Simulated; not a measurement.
# The cost of calculations on C5H8N2S

C5H8N2S (SMILES CSc1cnc(C)[nH]1) has 16 atoms, and is taken here as neutral and with spin multiplicity 1. A run at the CCSD(T)/def2-SVP level (156 basis functions) finished in 57 s, on 4 threads of an Arm Neoverse V1.

Neighbour distances include: C–S 1.75 to 1.80 Å, C–N 1.31 to 1.37 Å, C–C 1.38 to 1.49 Å, N–H 1.01 Å. Single points, computed with an electronic-structure code. Each run used 4 threads of an Arm Neoverse V1.

| Method | Basis | Energy (hartree) | Correlation energy (hartree) | Wall time | Notes |
| --- | --- | --- | --- | --- | --- |
| MP2 | def2-TZVPP (371 functions) | −701.94495 | −1.40143 | 14 s | 12 frozen orbitals |
| CCSD(T) | def2-SVP (156 functions) | −701.30334 | −1.23834 | 57 s | 12 frozen orbitals |

No ratio is drawn from the two times, since the runs differ in settings.

Another geometry was used too. Neighbour distances include: C–S 1.75 to 1.81 Å, C–N 1.30 to 1.37 Å, C–C 1.37 to 1.48 Å, N–H 1.01 Å. Single point, computed with an electronic-structure code. Settings: def2-SVP (156 functions); no search from other starts. r²SCAN-D4 took 2.7 s on 4 threads of an Arm Neoverse V1. Result: energy −702.49448 hartree.

The CCSD(T)/def2-SVP run was launched with `dft run input.yaml --threads 4 --pin off --max-ram 7830MiB --events-out events.jsonl --progress --plain --runs-dir runs`.

Each time is the wall time of a single run on a shared host, where other jobs can slow it. The times of the program are those of a development build of December 2026. Unless noted, its times include a search for a lower state from other starts. The results hold for the settings shown, and need not be converged.
